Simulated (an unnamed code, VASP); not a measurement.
How long does r²SCAN take for ScTl2?

The system is a crystal of composition ScTl2. A relaxation of cell and atoms at the r²SCAN level (3 atoms, 12×12×12 k mesh) finished in 1.9 min in the unnamed code, on 1 thread of an Arm Neoverse V1.

Starting cell: 3 atoms, space group P6/mmm, edges of 5.113, 5.113 and 3.285 Å, angles of 90°, 90° and 120°, 24.79 Å³ per atom. Relaxation of cell and atoms, computed with the unnamed code. Settings: plane waves to 500 eV with PAW; a 12×12×12 k mesh; no spin polarisation. r²SCAN took 1.9 min on 1 thread of an Arm Neoverse V1. Result: relaxed volume 24.87 Å³/atom, no gap.

Another cell: 3 atoms, space group P6/mmm, edges of 3.845, 3.845 and 4.285 Å, angles of 90°, 90° and 120°, 18.29 Å³ per atom. Single point with forces, stress and fields on a grid, run with VASP 6.6.1. Settings: plane waves to 500 eV with PAW (Sc_sv, Tl_d); a 6×6×4 k mesh; no spin polarisation; PBEsol. Result: no gap, pressure 88.2 GPa.

A busy host probably lengthened the run of PBEsol.

The r²SCAN run was launched with:
    dft run input.yaml --threads 1 --pin off --max-ram 2560MiB --backend cpu --events-out ev --progress --plain --runs-dir out

Each time is the wall time of a single run on a shared host, where other jobs can slow it. The times of the unnamed code are those of a development build of December 2026. Results belong to these settings; their convergence is not shown here.
